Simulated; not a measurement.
What HF and r²SCAN cost for AlSi2H3

AlSi2H3 (SMILES [AlH2][SiH]=[Si]) has 6 atoms, and is taken here as neutral and with spin multiplicity 3, which need not be its ground state. A run at the r²SCAN-D4/def2-SVP level (69 basis functions) finished in 3.9 s, on 1 thread of an Arm Neoverse V1. Every run below took under ten seconds.

Neighbour distances: Si–Si 2.23 Å, Al–Si 2.42 Å, Si–H 1.60 Å, Al–H 1.58 to 1.59 Å. Single points, run with an electronic-structure code. Settings: unrestricted. Hardware for each run: 1 thread of an Arm Neoverse V1.

Method     Basis                    Energy (hartree)  Wall time  Notes
r²SCAN-D4  def2-SVP (69 functions)  −822.72953        3.9 s      no search from other starts
HF         STO-3G (30 functions)    −811.77729        0.62 s

No cost ratio is given, since the runs differ in settings.

The r²SCAN-D4/def2-SVP run was launched with:
    dft run input.yaml --threads 1 --pin off --max-ram 2610MiB --events-out events.jsonl --progress --plain --runs-dir runs

Each time is the wall time of a single run on a host shared with other jobs, which makes it rough. The times of the program are those of a development build of December 2026. Unless noted, its times include a search for a lower state from other starts. The results hold for the settings shown, and need not be converged.
